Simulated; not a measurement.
Timings for C3H4ClFSi: PBE, CCSD(T) and more

C3H4ClFSi (SMILES FC(Cl)=C=C[SiH3]) has 10 atoms, and is taken here as neutral and with spin multiplicity 1. A run at the CCSD(T)/def2-TZVPP level (264 basis functions) took 58 s, on 4 threads of an AMD EPYC 9R45 (Zen 5). Every run below took under a minute.

Neighbour distances include: C–Cl 1.71 Å, Si–C 1.87 Å, C–F 1.33 Å, C–C 1.30 Å. Single points, run with an electronic-structure code. Each run used 4 threads of an AMD EPYC 9R45 (Zen 5).

Method     Basis                       Energy (hartree)  Correlation energy (hartree)  HOMO–LUMO gap (eV)  Dipole (D)  Wall time  Notes
PBE-D4     def2-TZVPP (264 functions)  −965.71780        –                             3.57                1.58        1.0 s      also forces
r²SCAN-D4  def2-TZVPP (264 functions)  −966.12467        –                             3.93                1.69        1.6 s      also forces
B3LYP-D4   def2-TZVPP (264 functions)  −966.34443        –                             5.34                1.77        1.9 s      also forces
PBE0-D4    def2-TZVPP (264 functions)  −965.78517        –                             5.73                –           1.2 s
ωB97X-V    def2-TZVPP (264 functions)  −966.10452        –                             10.25               –           2.8 s
B2PLYP     def2-TZVPP (264 functions)  −965.88154        –                             –                   –           2.3 s      14 frozen orbitals
MP2        def2-QZVPP (488 functions)  −964.96165        −1.10255                      –                   –           9.0 s      14 frozen orbitals
CCSD(T)    def2-TZVPP (264 functions)  −964.94397        −1.11568                      –                   –           58 s       14 frozen orbitals

With matching settings and hardware, r²SCAN-D4/def2-TZVPP took about 1.6 times as long as PBE-D4/def2-TZVPP, and B3LYP-D4/def2-TZVPP about 1.9 times. No ratio to PBE-D4/def2-TZVPP is drawn for the other higher levels, since the runs differ in settings.

The CCSD(T)/def2-TZVPP run was launched with:
    dft run in.yaml --threads 4 --pin off --events-out ev --progress --plain --max-ram 10444MiB

Times are wall-clock times, each measured once on a host shared with other jobs, which makes it rough. The times of the program are those of a development build of December 2026. Unless noted, its times include a search for a lower state from other starts. The results hold for the settings shown, and need not be converged.
